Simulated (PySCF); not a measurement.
How long does B3LYP take for C6H14NP?

C6H14NP (SMILES C=CP(C)CN(C)C) has 22 atoms, and is taken here as neutral and with spin multiplicity 1. An NMR calculation at the B3LYP/pcSseg-1 level (213 basis functions) needed 29 s in PySCF, on 1 thread of an Intel Xeon 6975P-C (Granite Rapids).

Neighbour distances: C–P 1.81 to 1.87 Å, C–N 1.44 Å, C–C 1.34 Å, C–H 1.09 to 1.12 Å. NMR calculations, run with PySCF 2.14.0 (with in-house routines). Settings: pcSseg-1 (213 functions); density fitting. Each run used 1 thread of an Intel Xeon 6975P-C (Granite Rapids).

Method  Mean C shielding (ppm)  Mean H shielding (ppm)  HOMO–LUMO gap (eV)  Wall time  Notes
B3LYP   104.7                   28.64                   5.56                29 s
PBE0    110.9                   28.42                   5.93                29 s       continuum solvent, chloroform

No cost ratio is given, since the runs differ in settings.

Times are wall-clock times, each measured once on a shared host, where other jobs can slow it. Results belong to these settings; their convergence is not shown here.
